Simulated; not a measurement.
# The cost of calculations on C6H8O

C6H8O (SMILES Cc1ccc(C)o1) has 15 atoms, and is taken here as neutral and with spin multiplicity 3, which need not be its ground state. A run at the PBE0/def2-SVPD level (207 basis functions) needed 14 s, on 4 threads of an Arm Neoverse V1. Every run below took under a minute.

Neighbour distances: C–O 1.37 Å, C–C 1.37 to 1.49 Å, C–H 1.09 to 1.10 Å. Single point, run with an electronic-structure code. Settings: def2-SVPD (207 functions); unrestricted. PBE0 took 14 s on 4 threads of an Arm Neoverse V1. Result: energy −307.95886 hartree.

Another geometry was used too. Neighbour distances: C–O 1.35 Å, C–C 1.36 to 1.49 Å, C–H 1.07 to 1.09 Å. Single point, computed with an electronic-structure code. Settings: def2-SVP (138 functions); unrestricted; no search from other starts. r²SCAN-D4 took 5.1 s on 2 threads of an Intel Xeon at 2.7 GHz. Result: energy −308.11923 hartree.

The PBE0/def2-SVPD run was launched with `dft run input.yaml --threads 4 --pin off --max-ram 7830MiB --events-out events.jsonl --progress --plain --runs-dir runs`.

Times are wall-clock times, each measured once on a shared host, where other jobs can slow it. The times of the program are those of a development build of December 2026. Unless noted, its times include a search for a lower state from other starts. Results belong to these settings; their convergence is not shown here.
